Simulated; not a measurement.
# What PBE and r²SCAN cost for Ti2Si2O3

The system is a crystal of composition Ti2Si2O3. A run at the r²SCAN level (7 atoms, 12×12×4 k mesh) needed 25 s, on 1 thread of an Intel Xeon Platinum 8259CL (Cascade Lake).

Cell: 7 atoms, space group P-3m1, edges of 3.021, 3.021 and 10.299 Å, angles of 90°, 90° and 120°, 11.63 Å³ per atom. Single points with forces and stress, computed with an electronic-structure code. Settings: no spin polarisation. Each one ran with 1 thread of an Intel Xeon Platinum 8259CL (Cascade Lake).

| Method | Basis | k mesh | Gap (eV) | Pressure (GPa) | Largest force (eV/Å) | Wall time |
| --- | --- | --- | --- | --- | --- | --- |
| PBE | PAW, 420 eV | 12×12×2 | none | 0.1 | 0.038 | 6.0 s |
| r²SCAN | PAW, 500 eV | 12×12×4 | none | −3.7 | 0.249 | 25 s |

No ratio is drawn from the two times, since the runs differ in settings.

The r²SCAN run was launched with `dft run input.yaml --threads 1 --pin off --max-ram 2560MiB --backend cpu --events-out ev --progress --plain --runs-dir out`.

Each time is the wall time of a single run on a shared host, where other jobs can slow it. The program was a development build of December 2026, and later builds may differ in speed. The results hold for the settings shown, and need not be converged.
